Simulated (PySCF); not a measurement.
# What KT3 and B3LYP cost for C5H2BrNO

C5H2BrNO (SMILES C#Cc1cnc(Br)o1) has 10 atoms, and is taken here as neutral and with spin multiplicity 1. A run at the B3LYP/def2-SVP level (140 basis functions) needed 13 s in PySCF, on 1 thread of an Arm Neoverse N1. Every run below took under a minute.

Neighbour distances include: C–Br 1.85 Å, C–O 1.33 to 1.37 Å, C–N 1.29 to 1.36 Å, C–C 1.20 to 1.40 Å. Single point, run with PySCF 2.14.0 (with in-house routines). Settings: def2-SVP (140 functions); density fitting; continuum solvent, water. B3LYP took 13 s on 1 thread of an Arm Neoverse N1. Result: energy −2895.24869 hartree, HOMO–LUMO gap 5.26 eV, dipole 2.05 D.

The geometry is the same as above. NMR calculation, computed with PySCF 2.14.0 (with in-house routines). Settings: pcSseg-1 (170 functions); density fitting; continuum solvent, water. KT3 took 24 s on 1 thread of an Arm Neoverse N1. Result: mean C shielding 71.0 ppm, mean H shielding 25.82 ppm, HOMO–LUMO gap 3.81 eV.

Each time is the wall time of a single run on a host shared with other jobs, which makes it rough. The results hold for the settings shown, and need not be converged.
